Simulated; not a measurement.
# The cost of calculations on RbLi2N3H6

The system is a periodic cell of composition RbLi2N3H6. A run at the r²SCAN level (24 atoms, 4×4×5 k mesh) needed 32 s, on 1 thread of an Intel Xeon 6975P-C (Granite Rapids). Every run below took under a minute.

Cell: 24 atoms, space group Cmcm, edges of 7.155, 7.155 and 5.397 Å, angles of 90°, 90° and 103.5°, 11.19 Å³ per atom. Single points with forces, stress, populations and field gradients, run with an electronic-structure code. Settings: a 4×4×5 k mesh; no spin polarisation. Each run used 1 thread of an Intel Xeon 6975P-C (Granite Rapids).

| Method | Basis | Gap (eV) | Pressure (GPa) | Largest force (eV/Å) | Wall time | Notes |
| --- | --- | --- | --- | --- | --- | --- |
| PBE | PAW, 420 eV | 1.78 | −0.2 | 0.104 | 15 s |  |
| r²SCAN | PAW, 500 eV | 2.28 | −2.0 | 0.278 | 32 s | also fields on a grid |

No ratio is drawn from the two times, since the runs differ in settings.

The r²SCAN run was launched with `dft run input.yaml --threads 1 --pin off --max-ram 2560MiB --backend cpu --events-out ev --progress --plain --runs-dir out`.

Times are wall-clock times, each measured once on a host shared with other jobs, which makes it rough. The times of the program are those of a development build of December 2026. Gaps are read on the k mesh, which can miss the band edges. Results belong to these settings; their convergence is not shown here.
